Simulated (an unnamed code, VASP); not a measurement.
# Sc3In at 2 levels of theory: results, times and hardware

The system is a crystal of composition Sc3In. A run at the r²SCAN level (4 atoms, 6×6×6 k mesh) needed 3.4 min in VASP, with 1 MPI rank on an Intel Xeon.

Starting cell: 4 atoms, space group Fm-3m, edges of 5.086 Å, angles of 60°, 23.26 Å³ per atom. Relaxation of cell and atoms, run with the unnamed code. Further output: populations and fields on a grid. Settings: plane waves to 420 eV with PAW; a 12×12×12 k mesh; spin-polarised; PBE. Result: relaxed volume 23.29 Å³/atom, no gap, net moment 1.43 μB.

Another cell: 4 atoms, space group Fm-3m, edges of 5.079 Å, angles of 60°, 23.16 Å³ per atom. Single point, run with VASP 6.6.1. Settings: plane waves to 550 eV with PAW (In_d, Sc_sv); a 6×6×6 k mesh; no spin polarisation. r²SCAN took 3.4 min with 1 MPI rank on an Intel Xeon. Result: no gap, pressure 0.2 GPa.

The time of r²SCAN includes a first step with PBE, which took 62 s.

Each step of the r²SCAN run was launched with `mpirun -np 1 vasp_std > vasp.out`.

Each time is the wall time of a single run on a host shared with other jobs, which makes it rough. The unnamed code was a development build of December 2026. Results belong to these settings; their convergence is not shown here.
